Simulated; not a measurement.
# Si2H2OF: results and run times by method

Si2H2OF (SMILES O=[Si][SiH2]F) has 6 atoms, and is taken here as neutral and with spin multiplicity 2. A run at the r²SCAN-D4/def2-SVP level (74 basis functions) needed 6.0 s, on 1 thread of an Intel Xeon at 2.5 GHz (Skylake/Cascade Lake). Every run below took under ten seconds.

Neighbour distances: Si–Si 2.30 Å, Si–F 1.62 Å, Si–O 1.51 Å, Si–H 1.46 to 1.47 Å. Single points, run with an electronic-structure code. Settings: unrestricted. Each run used 1 thread of an Intel Xeon at 2.5 GHz (Skylake/Cascade Lake).
- r²SCAN-D4 (def2-SVP, 74 functions; no search from other starts): 6.0 s; energy −754.79993 hartree
- HF (STO-3G, 30 functions): 3.3 s; energy −744.18115 hartree

No cost ratio is given, since the runs differ in settings.

The r²SCAN-D4/def2-SVP run was launched with `dft run input.yaml --threads 1 --pin off --max-ram 2610MiB --events-out events.jsonl --progress --plain --runs-dir runs`.

Times are wall-clock times, each measured once on a shared host, where other jobs can slow it. The program was a development build of December 2026, and later builds may differ in speed. Unless noted, its times include a search for a lower state from other starts. Results belong to these settings; their convergence is not shown here.
